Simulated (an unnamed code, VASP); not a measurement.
# Timings for HfGe2: PBE and r²SCAN

The system is a crystal of composition HfGe2. A relaxation of cell and atoms at the r²SCAN level (6 atoms, 10×10×10 k mesh) took 4.5 min in the unnamed code, on 2 threads of an Intel Xeon Platinum 8488C (Sapphire Rapids).

Starting cell: 6 atoms, space group Fddd, edges of 6.296, 5.116 and 5.175 Å, angles of 75.4°, 51.8° and 52.7°, 17.04 Å³ per atom. Relaxation of cell and atoms, run with the unnamed code. Settings: plane waves to 500 eV with PAW; a 10×10×10 k mesh; no spin polarisation. r²SCAN took 4.5 min on 2 threads of an Intel Xeon Platinum 8488C (Sapphire Rapids). Result: relaxed volume 17.58 Å³/atom, no gap.

Starting cell: 6 atoms, space group Fddd, edges of 6.482, 5.344 and 5.209 Å, angles of 75.8°, 53.1° and 51.2°, 18.30 Å³ per atom. Relaxation of cell and atoms, run with VASP 6.6.1. Settings: plane waves to 520 eV with PAW (Ge_d, Hf_pv); a 4×4×4 k mesh; no spin polarisation; PBE. Result: relaxed volume 17.95 Å³/atom, no gap.

The r²SCAN run was launched with `dft run input.yaml --threads 2 --pin off --max-ram 5120MiB --backend cpu --events-out ev --progress --plain --runs-dir out`.

Times are wall-clock times, each measured once on a host shared with other jobs, which makes it rough. The times of the unnamed code are those of a development build of December 2026. The results hold for the settings shown, and need not be converged.
